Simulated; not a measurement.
Timings for CH4AlPSi: HF and r²SCAN

CH4AlPSi has 8 atoms, and is taken here as neutral and with spin multiplicity 1. A run at the r²SCAN-D4/def2-SVP level (88 basis functions) took 1.4 s, on 1 thread of an Intel Xeon 6975P-C (Granite Rapids). Every run below took under ten seconds.

Neighbour distances include: Si–P 2.25 Å, Al–P 2.37 Å, Al–Si 2.67 Å, Si–C 1.80 Å. Single points, computed with an electronic-structure code. Each run used 1 thread of an Intel Xeon 6975P-C (Granite Rapids).

Method     Basis                    Energy (hartree)  Wall time  Notes
r²SCAN-D4  def2-SVP (88 functions)  −913.34196        1.4 s      no search from other starts
HF         STO-3G (36 functions)    −901.15347        0.16 s

No cost ratio is given, since the runs differ in settings.

The r²SCAN-D4/def2-SVP run was launched with:
    dft run input.yaml --threads 1 --pin off --max-ram 2610MiB --events-out events.jsonl --progress --plain --runs-dir runs

Each time is the wall time of a single run on a shared host, where other jobs can slow it. The times of the program are those of a development build of December 2026. Unless noted, its times include a search for a lower state from other starts. Results belong to these settings; their convergence is not shown here.
